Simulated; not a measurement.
# How long does CCSD(T) take for FeBr2?

FeBr2 has 3 atoms, and is taken here as neutral and with spin multiplicity 1. A run at the CCSD(T)/def2-TZVPP level (160 basis functions) finished in 28 s, on 4 threads of an AMD EPYC 9R45 (Zen 5), building on an earlier run. Every run below took under a minute.

Neighbour distances: Fe–Br 2.21 Å. Single points, computed with an electronic-structure code. Settings: no search from other starts; started from an earlier run. Hardware for each run: 4 threads of an AMD EPYC 9R45 (Zen 5).

| Method | Basis | Energy (hartree) | Correlation energy (hartree) | HOMO–LUMO gap (eV) | Wall time | Notes |
| --- | --- | --- | --- | --- | --- | --- |
| PBE-D4 | def2-TZVP (141 functions) | −6411.04512 | – | – | 1.6 s |  |
| r²SCAN-D4 | def2-TZVP (141 functions) | −6411.99057 | – | 1.02 | 3.5 s |  |
| HF | def2-TZVP (141 functions) | −6407.23344 | – | 13.33 | 1.6 s |  |
| HSE06-D4 | def2-TZVP (141 functions) | −6411.20858 | – | 3.18 | 2.2 s |  |
| PBE0-D4 | def2-TZVP (141 functions) | −6411.20578 | – | 3.98 | 2.2 s |  |
| ωB97M-V | def2-TZVP (141 functions) | −6411.67744 | – | 9.07 | 13 s |  |
| PBE-QIDH | def2-TZVP (141 functions) | −6410.39879 | – | – | 4.4 s | 23 frozen orbitals |
| MP2 | def2-TZVP (141 functions) | −6408.22473 | −0.99128 | – | 5.0 s | 23 frozen orbitals |
| CCSD(T) | def2-TZVPP (160 functions) | −6408.40640 | −1.16873 | – | 28 s | 23 frozen orbitals |

No ratio to PBE-D4/def2-TZVP is drawn for the higher levels, because of different settings or a start from an earlier run. The T1 diagnostic reaches 0.045, so coupled cluster is less dependable here than usual.

The CCSD(T)/def2-TZVPP run was launched with `dft run in.yaml --threads 4 --pin off --events-out ev --progress --plain --max-ram 3916MiB`.

Each time is the wall time of a single run on a shared host, where other jobs can slow it. The program was a development build of December 2026, and later builds may differ in speed. The results hold for the settings shown, and need not be converged.
